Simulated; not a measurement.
What HF and r²SCAN cost for CH7NO3Ti

CH7NO3Ti has 13 atoms, and is taken here as neutral and with spin multiplicity 1. A run at the r²SCAN-D4/def2-SVP level (136 basis functions) needed 4.2 s, on 2 threads of an Arm Neoverse V1. Every run below took under ten seconds.

Neighbour distances include: Ti–O 1.73 to 1.74 Å, Ti–N 1.86 Å, Ti–C 2.82 Å, C–N 1.45 Å. Single points, run with an electronic-structure code. Each run used 2 threads of an Arm Neoverse V1.

Method     Basis                     Energy (hartree)  HOMO–LUMO gap (eV)  Wall time  Notes
r²SCAN-D4  def2-SVP (136 functions)  −1171.85250       3.80                4.2 s      no search from other starts
HF         STO-3G (50 functions)     −1156.83087       –                   0.94 s

No ratio is drawn from the two times, since the runs differ in settings.

The r²SCAN-D4/def2-SVP run was launched with:
    dft run input.yaml --threads 2 --pin off --max-ram 6090MiB --events-out events.jsonl --progress --plain --runs-dir runs

Times are wall-clock times, each measured once on a shared host, where other jobs can slow it. The program was a development build of December 2026, and later builds may differ in speed. Unless noted, its times include a search for a lower state from other starts. The results hold for the settings shown, and need not be converged.
